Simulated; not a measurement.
# How long does r²SCAN take for Hg4S3O?

The system is a crystal of composition Hg4S3O. A run at the r²SCAN level (8 atoms, 4×4×4 k mesh) needed 13 s, on 2 threads of an Arm Neoverse V2. Every run below took under a minute.

Cell: 8 atoms, space group P-43m, edges of 5.746 Å, angles of 90°, 23.71 Å³ per atom. Single points with forces, stress and bands on a path, run with an electronic-structure code. Settings: a 4×4×4 k mesh; no spin polarisation. Each run used 2 threads of an Arm Neoverse V2.
- PBE (plane waves to 420 eV with PAW): 6.3 s; no gap, pressure 2.1 GPa, largest force 0.121 eV/Å
- r²SCAN (plane waves to 500 eV with PAW): 13 s; no gap, pressure 0.0 GPa, largest force 0.006 eV/Å

No ratio is drawn from the two times, since the runs differ in settings.

The r²SCAN run was launched with `dft run input.yaml --threads 2 --pin off --max-ram 3686MiB --backend cpu --events-out ev --progress --plain --runs-dir out`.

Times are wall-clock times, each measured once on a host shared with other jobs, which makes it rough. The program was a development build of December 2026, and later builds may differ in speed. Results belong to these settings; their convergence is not shown here.
